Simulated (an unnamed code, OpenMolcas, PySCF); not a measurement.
# C2H4O at 15 levels of theory: results, times and hardware

C2H4O has 7 atoms, and is taken here as neutral and with spin multiplicity 1. A run at the CCSD(T)/def2-TZVPP level (149 basis functions) needed 4.4 s in the unnamed code, on 4 threads of a virtual AMD Turin.

Neighbour distances: C–O 1.35 Å, C–C 1.33 Å, O–H 0.96 Å, C–H 1.08 to 1.09 Å. The geometry need not be a minimum. Single points, run with the unnamed code. Each one ran with 4 threads of a virtual AMD Turin.

| Method | Basis | Energy (hartree) | Correlation energy (hartree) | HOMO–LUMO gap (eV) | Wall time | Notes |
| --- | --- | --- | --- | --- | --- | --- |
| BLYP-D4 | def2-TZVPP (149 functions) | −153.83754 | – | – | 0.65 s |  |
| PBE-D4 | def2-TZVPP (149 functions) | −153.69483 | – | – | 0.60 s |  |
| B97M-V | def2-TZVPP (149 functions) | −153.85474 | – | – | 1.8 s |  |
| r²SCAN-D4 | def2-TZVPP (149 functions) | −153.79128 | – | – | 0.96 s |  |
| B3LYP-D4 | def2-TZVPP (149 functions) | −153.88912 | – | – | 0.70 s |  |
| PBE0-D4 | def2-TZVPP (149 functions) | −153.70170 | – | 7.61 | 0.70 s |  |
| ωB97M-V | def2-TZVPP (149 functions) | −153.81308 | – | – | 1.9 s |  |
| PBE-QIDH | def2-TZVPP (149 functions) | −153.67465 | – | – | 1.2 s | 3 frozen orbitals |
| MP2 | def2-QZVPP (291 functions) | −153.57801 | −0.60811 | – | 3.7 s | 3 frozen orbitals |
| RPA@PBE | def2-TZVPP (149 functions) | −153.84276 | −0.91177 | – | 1.1 s | 3 frozen orbitals |
| CCSD(T) | def2-TZVPP (149 functions) | −153.57487 | −0.61221 | – | 4.4 s | 3 frozen orbitals |

At the same numerical settings on the same kind of machine, PBE-QIDH/def2-TZVPP took about 0.69 times as long as B97M-V/def2-TZVPP, RPA@PBE/def2-TZVPP about 0.63 times and CCSD(T)/def2-TZVPP about 2.5 times. A ratio under one can come from fewer iterations or a quieter host. No ratio to B97M-V/def2-TZVPP is drawn for B3LYP-D4/def2-TZVPP, PBE0-D4/def2-TZVPP or MP2/def2-QZVPP, because of different settings or a very short run.

Another geometry was used too. Neighbour distances: C–O 1.35 Å, C–C 1.33 Å, O–H 0.96 Å, C–H 1.09 to 1.10 Å. NMR calculations, computed with PySCF 2.14.0 (with in-house routines). Settings: pcSseg-2 (164 functions); density fitting. Each run used 1 thread of an Arm Neoverse V1.

| Method | Mean C shielding (ppm) | Mean H shielding (ppm) | HOMO–LUMO gap (eV) |
| --- | --- | --- | --- |
| PBE | 55.5 | 26.47 | 5.04 |
| PBE0 | 57.6 | 26.53 | 7.03 |

Another geometry was used too. Neighbour distances: C–O 1.36 Å, C–C 1.32 Å, O–H 0.96 Å, C–H 1.07 to 1.08 Å. Single points, computed with OpenMolcas 26.06. Each one ran with 1 thread of an Arm Neoverse V1.

| Method | Basis | Energy (hartree) | Correlation energy (hartree) | HOMO–LUMO gap (eV) | Dipole (D) | Notes |
| --- | --- | --- | --- | --- | --- | --- |
| PBE | 6-31G* (50 functions) | −153.60752 | – | 5.48 | 1.95 | also forces |
| HF | pcseg-1 (62 functions) | −152.85221 | – | 13.45 | 2.12 | also forces |
| B3LYP | 6-31G* (50 functions) | −153.79879 | – | 7.34 | 1.96 | also forces |
| CCSD(T) | pcseg-1 (62 functions) | −153.34966 | −0.49746 | – | – | 3 frozen orbitals |

At the same numerical settings on the same kind of machine, B3LYP/6-31G* took about as long as PBE/6-31G*. No ratio to PBE/6-31G* is drawn for CCSD(T)/pcseg-1, since the runs differ in settings.

The CCSD(T)/def2-TZVPP run was launched with `dft run in.yaml --threads 4 --pin off --events-out ev --progress --plain --max-ram 9574MiB`.

Each time is the wall time of a single run on a host shared with other jobs, which makes it rough. The times of the unnamed code are those of a development build of December 2026. Unless noted, its times include a search for a lower state from other starts. Results belong to these settings; their convergence is not shown here.
